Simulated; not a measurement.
# How long does CCSD(T) take for B3N3H5SF?

B3N3H5SF (SMILES FB1NBN(S)BN1) has 13 atoms, and is taken here as neutral and with spin multiplicity 1. A run at the CCSD(T)/def2-SVP level (141 basis functions) took 79 s, on 2 threads of an Intel Xeon at 2.5 GHz (Skylake/Cascade Lake). Every run below took under five minutes.

Neighbour distances include: N–S 1.75 Å, B–F 1.35 Å, B–N 1.43 to 1.45 Å, S–H 1.37 Å. Single points, computed with an electronic-structure code. Hardware for each run: 2 threads of an Intel Xeon at 2.5 GHz (Skylake/Cascade Lake).

| Method | Basis | Energy (hartree) | Correlation energy (hartree) | Wall time | Notes |
| --- | --- | --- | --- | --- | --- |
| MP2 | def2-TZVPP (329 functions) | −739.05107 | −1.31294 | 34 s | 12 frozen orbitals |
| CCSD(T) | def2-SVP (141 functions) | −738.33304 | −1.12756 | 79 s | 12 frozen orbitals |

No ratio is drawn from the two times, since the runs differ in settings.

Another geometry was used too. Neighbour distances include: N–S 1.74 Å, B–F 1.34 Å, B–N 1.41 to 1.43 Å, S–H 1.34 Å. Single point, run with an electronic-structure code. Settings: def2-SVP (141 functions); no search from other starts. r²SCAN-D4 took 7.5 s on 2 threads of an Intel Xeon at 2.5 GHz (Skylake/Cascade Lake). Result: energy −739.55516 hartree, HOMO–LUMO gap 5.47 eV.

The CCSD(T)/def2-SVP run was launched with `dft run input.yaml --threads 2 --pin off --max-ram 5220MiB --events-out events.jsonl --progress --plain --runs-dir runs`.

Each time is the wall time of a single run on a host shared with other jobs, which makes it rough. The program was a development build of December 2026, and later builds may differ in speed. Unless noted, its times include a search for a lower state from other starts. Results belong to these settings; their convergence is not shown here.
